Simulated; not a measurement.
BSi2SbH6 at 3 levels of theory: results, times and hardware

BSi2SbH6 has 10 atoms, and is taken here as neutral and with spin multiplicity 1. A run at the CCSD(T)/def2-SVP level (106 basis functions) needed 6.9 s, on 2 threads of an Intel Xeon 6975P-C (Granite Rapids).

Neighbour distances include: Si–Sb 2.48 to 2.60 Å, B–Sb 2.50 Å, B–Si 1.98 to 2.21 Å, Si–H 1.49 to 1.77 Å. Single points, run with an electronic-structure code. Settings: core potential. Each run used 2 threads of an Intel Xeon 6975P-C (Granite Rapids).

Method   Basis                       Energy (hartree)  Correlation energy (hartree)  HOMO–LUMO gap (eV)  Dipole (D)  Wall time  Notes
PBE0     def2-TZVPD (233 functions)  −847.42954        –                             4.65                1.16        7.5 s      also forces
MP2      def2-TZVPP (249 functions)  −846.01411        −0.73065                      –                   –           7.2 s      15 frozen orbitals
CCSD(T)  def2-SVP (106 functions)    −845.54137        −0.49797                      –                   –           6.9 s      15 frozen orbitals

No ratio to PBE0/def2-TZVPD is drawn for MP2/def2-TZVPP or CCSD(T)/def2-SVP, since the runs differ in settings.

The CCSD(T)/def2-SVP run was launched with:
    dft run input.yaml --threads 2 --pin off --max-ram 4350MiB --events-out events.jsonl --progress --plain --runs-dir runs

Each time is the wall time of a single run on a shared host, where other jobs can slow it. The times of the program are those of a development build of December 2026. Unless noted, its times include a search for a lower state from other starts. Results belong to these settings; their convergence is not shown here.
